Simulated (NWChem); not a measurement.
# What HF and PBE0 cost for CH4FO2V

CH4FO2V (SMILES [CH3][V](=[O])([OH])[F]) has 9 atoms, and is taken here as neutral and with spin multiplicity 1. A run at the PBE0/def2-SVP level (107 basis functions) needed 41 s in NWChem, on 1 thread of an AMD EPYC 9R45 (Zen 5).

Neighbour distances include: V–F 1.73 Å, V–O 1.55 to 1.76 Å, V–C 2.00 Å, O–H 0.96 Å. Single points with forces, computed with NWChem 7.3.0.

| Method | Basis | Energy (hartree) | HOMO–LUMO gap (eV) | Dipole (D) | Wall time | Hardware |
| --- | --- | --- | --- | --- | --- | --- |
| HF | def2-SVP (107 functions) | −1231.85446 | 14.17 | 3.76 | 41 s | 1 thread, AMD EPYC 9R45 (Zen 5) |
| B3LYP | 6-31G* (98 functions) | −1234.87084 | 5.52 | 2.98 | 52 s | 1 thread, Intel Xeon 6975P-C (Granite Rapids) |
| PBE0 | def2-SVP (107 functions) | −1234.06420 | 6.03 | 2.97 | 41 s | 1 thread, AMD EPYC 9R45 (Zen 5) |

No ratio to HF/def2-SVP is drawn for B3LYP/6-31G* or PBE0/def2-SVP, since the runs differ in hardware or settings.

The PBE0/def2-SVP run was launched with `nwchem mymol.nw > mymol.out`.

Each time is the wall time of a single run on a shared host, where other jobs can slow it. The results hold for the settings shown, and need not be converged.
